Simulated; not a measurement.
# Timings for Zn31BiSe32: r²SCAN and HSE06

The system is a supercell of composition Zn31BiSe32 with a charge of +3 per cell. A run at the HSE06 level (64 atoms, 1×1×1 shifted k mesh) finished in 3.2 min, on one NVIDIA GB300 GPU and 8 threads of an Arm Neoverse V2. Every run below took under five minutes.

Cell: 64 atoms, edges of 11.267 Å, angles of 90°, 22.35 Å³ per atom. Single points with forces, populations and analysis of states, run with an electronic-structure code. Settings: a 1×1×1 shifted k mesh; spin-polarised; symmetry off. Each one ran with one NVIDIA GB300 GPU and 8 threads of an Arm Neoverse V2.
- r²SCAN (plane waves to 500 eV with PAW): 16 s; no gap, largest force 0.084 eV/Å, net moment 1.97 μB
- HSE06 (plane waves to 420 eV with PAW): 3.2 min; largest force 0.286 eV/Å

No cost ratio is given, since the runs differ in settings. At one k point in this cell, the results of HSE06 may be off.

The HSE06 run was launched with `dft run in.yaml --threads 8 --pin off --max-ram 118750MiB --runs-dir r --events-out ev --progress --plain --backend cuda --devices 0,`.

Each time is the wall time of a single run on a shared host, where other jobs can slow it. Other jobs may have used the GPU too. The times of the program are those of a development build of December 2026. With spin, its times can include a search for a lower state. The 1×1×1 mesh is coarse, and a denser one would cost more. The results hold for the settings shown, and need not be converged.
